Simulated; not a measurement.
# What r²SCAN and CCSD(T) cost for C2H5ClGeSi

C2H5ClGeSi (SMILES C#[C][GeH]([SiH3])[Cl]) has 10 atoms, and is taken here as neutral and with spin multiplicity 1. A run at the CCSD(T)/def2-SVP level (121 basis functions) took 26 s, on 2 threads of an Intel Xeon at 2.5 GHz (Skylake/Cascade Lake). Every run below took under a minute.

Neighbour distances include: Ge–Cl 2.17 Å, Ge–Si 2.38 Å, Ge–C 1.90 Å, C–C 1.22 Å. Single points, run with an electronic-structure code. Each run used 2 threads of an Intel Xeon at 2.5 GHz (Skylake/Cascade Lake).

| Method | Basis | Energy (hartree) | Correlation energy (hartree) | Wall time | Notes |
| --- | --- | --- | --- | --- | --- |
| MP2 | def2-TZVPP (264 functions) | −2903.35316 | −0.86668 | 22 s | 21 frozen orbitals |
| CCSD(T) | def2-SVP (121 functions) | −2902.64931 | −0.77832 | 26 s | 21 frozen orbitals |

No cost ratio is given, since the runs differ in settings.

Another geometry was used too. Neighbour distances include: Ge–Cl 2.13 Å, Ge–Si 2.36 Å, Ge–C 1.92 Å, C–C 1.20 Å. Single point, computed with an electronic-structure code. Settings: def2-SVP (121 functions); no search from other starts. r²SCAN-D4 took 4.5 s on 2 threads of an Intel Xeon at 2.5 GHz (Skylake/Cascade Lake). Result: energy −2905.21816 hartree, HOMO–LUMO gap 5.64 eV.

The CCSD(T)/def2-SVP run was launched with `dft run input.yaml --threads 2 --pin off --max-ram 5220MiB --events-out events.jsonl --progress --plain --runs-dir runs`.

Each time is the wall time of a single run on a host shared with other jobs, which makes it rough. The times of the program are those of a development build of December 2026. Unless noted, its times include a search for a lower state from other starts. Results belong to these settings; their convergence is not shown here.
